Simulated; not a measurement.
# What r²SCAN and CCSD(T) cost for C6H7Al

C6H7Al (SMILES C1=CC=[CH][AlH][CH]=C1) has 14 atoms, and is taken here as neutral and with spin multiplicity 1. A run at the CCSD(T)/def2-SVP level (137 basis functions) took 19 s, on 4 threads of an Arm Neoverse V1. Every run below took under a minute.

Neighbour distances: Al–C 1.93 Å, C–C 1.37 to 1.44 Å, Al–H 1.59 Å, C–H 1.10 Å. Single points, computed with an electronic-structure code. Hardware for each run: 4 threads of an Arm Neoverse V1.
- MP2 (def2-TZVPP, 326 functions; 11 frozen orbitals): 9.3 s; energy −474.25672 hartree, correlation energy −1.02329 hartree
- CCSD(T) (def2-SVP, 137 functions; 11 frozen orbitals): 19 s; energy −473.83810 hartree, correlation energy −0.93846 hartree

No ratio is drawn from the two times, since the runs differ in settings.

Another geometry was used too. Neighbour distances: Al–C 1.96 Å, C–C 1.35 to 1.45 Å, Al–H 1.55 Å, C–H 1.09 Å. Single point, computed with an electronic-structure code. Settings: def2-SVP (137 functions); no search from other starts. r²SCAN-D4 took 1.9 s on 4 threads of an Arm Neoverse V1. Result: energy −474.79486 hartree.

The CCSD(T)/def2-SVP run was launched with `dft run input.yaml --threads 4 --pin off --max-ram 7830MiB --events-out events.jsonl --progress --plain --runs-dir runs`.

Each time is the wall time of a single run on a shared host, where other jobs can slow it. The times of the program are those of a development build of December 2026. Unless noted, its times include a search for a lower state from other starts. The results hold for the settings shown, and need not be converged.
